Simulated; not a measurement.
# What B3LYP and PBE0 cost for CH4AlCl2F

CH4AlCl2F has 9 atoms, and is taken here as neutral and with spin multiplicity 1. A geometry optimisation at the PBE0/def2-SVP level (102 basis functions) needed 59 s, on 2 threads of an Arm Neoverse V2. Every run below took under five minutes.

Neighbour distances at the start include: Al–Cl 2.09 Å, Al–F 1.69 Å, Al–C 1.93 Å, Cl–H 1.33 Å. No bond of normal length joins CH3AlClF and HCl, which come within 2.12 Å. Geometry optimisation, run with an electronic-structure code. Settings: def2-SVP (102 functions). PBE0 took 59 s on 2 threads of an Arm Neoverse V2. Result: energy −1302.32183 hartree, dipole 2.30 D.

Neighbour distances at the start include: Al–Cl 2.10 Å, Al–F 1.69 Å, Al–C 1.93 Å, Cl–H 1.34 Å. No bond of normal length joins CH3AlClF and HCl, which come within 2.12 Å. Geometry optimisation, run with an electronic-structure code. Settings: def2-SVP (102 functions). B3LYP-D4 took 64 s on 2 threads of an Arm Neoverse V1. Result: energy −1302.94482 hartree, dipole 2.25 D.

The PBE0 run was launched with `dft run input.yaml --threads 2 --pin off --max-ram 3072MiB --backend cpu --events-out ev --progress --plain --runs-dir out`.

Each time is the wall time of a single run on a shared host, where other jobs can slow it. The times of the program are those of a development build of December 2026. Unless noted, its times include a search for a lower state from other starts. The results hold for the settings shown, and need not be converged.
